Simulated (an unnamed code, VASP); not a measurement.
# LuAs3N4: PBEsol and r²SCAN

The system is a crystal of composition LuAs3N4. A relaxation of cell and atoms at the r²SCAN+rVV10 level (8 atoms, 6×6×6 k mesh) took 3.8 min in the unnamed code, on 4 threads of an Intel Xeon Platinum 8488C (Sapphire Rapids).

Starting cell: 8 atoms, space group Pm, edges of 4.662, 4.663 and 4.787 Å, angles of 90°, 87.3° and 90°, 13.00 Å³ per atom. Relaxation of cell and atoms, computed with the unnamed code. Further output: fields on a grid. Settings: plane waves to 500 eV with PAW; a 6×6×6 k mesh; no spin polarisation. r²SCAN+rVV10 took 3.8 min on 4 threads of an Intel Xeon Platinum 8488C (Sapphire Rapids). Result: relaxed volume 13.26 Å³/atom, gap 0.59 eV.

The cell is the same as at the start above. Single point with forces, stress and fields on a grid, run with VASP 6.6.1. Settings: plane waves to 600 eV with PAW (As, Lu, N); a 4×6×4 k mesh; no spin polarisation; PBEsol with 1 MPI rank on an Intel Xeon. Result: gap 0.43 eV, pressure 0.9 GPa, largest force 0.177 eV/Å.

The r²SCAN+rVV10 run was launched with `dft run input.yaml --threads 4 --pin off --max-ram 4608MiB --backend cpu --events-out ev --progress --plain --runs-dir out`.

Each time is the wall time of a single run on a shared host, where other jobs can slow it. The unnamed code was a development build of December 2026, and later builds may differ in speed. Gaps are read on the k mesh, which can miss the band edges. The results hold for the settings shown, and need not be converged.
